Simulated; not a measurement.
# C2H3SSi: results and run times by method

C2H3SSi has 7 atoms, and is taken here with a charge of −1 and with spin multiplicity 1. A run at the B3LYP-D4/def2-TZVPPD level (224 basis functions) needed 8.0 s, on 2 threads of an Arm Neoverse V2. Every run below took under a minute.

Neighbour distances: Si–S 2.24 Å, C–S 1.63 Å, Si–H 1.49 to 1.50 Å. Single points, computed with an electronic-structure code. Settings: def2-TZVPPD (224 functions). Each run used 2 threads of an Arm Neoverse V2.

| Method | Energy (hartree) | HOMO–LUMO gap (eV) | Wall time |
| --- | --- | --- | --- |
| PBE-D4 | −765.04664 | – | 6.0 s |
| r²SCAN-D4 | −765.34918 | – | 10 s |
| B3LYP-D4 | −765.49620 | – | 8.0 s |
| PBE0-D4 | −765.08148 | 1.96 | 8.0 s |
| ωB97M-V | −765.35103 | – | 52 s |

On like hardware and at like settings, r²SCAN-D4 took about 1.7 times as long as PBE-D4, and ωB97M-V about 8.6 times.

The B3LYP-D4 run was launched with `dft run in.yaml --threads 2 --pin off --events-out ev --progress --plain --max-ram 4352MiB`.

Each time is the wall time of a single run on a shared host, where other jobs can slow it. The times of the program are those of a development build of December 2026. Unless noted, its times include a search for a lower state from other starts. Results belong to these settings; their convergence is not shown here.
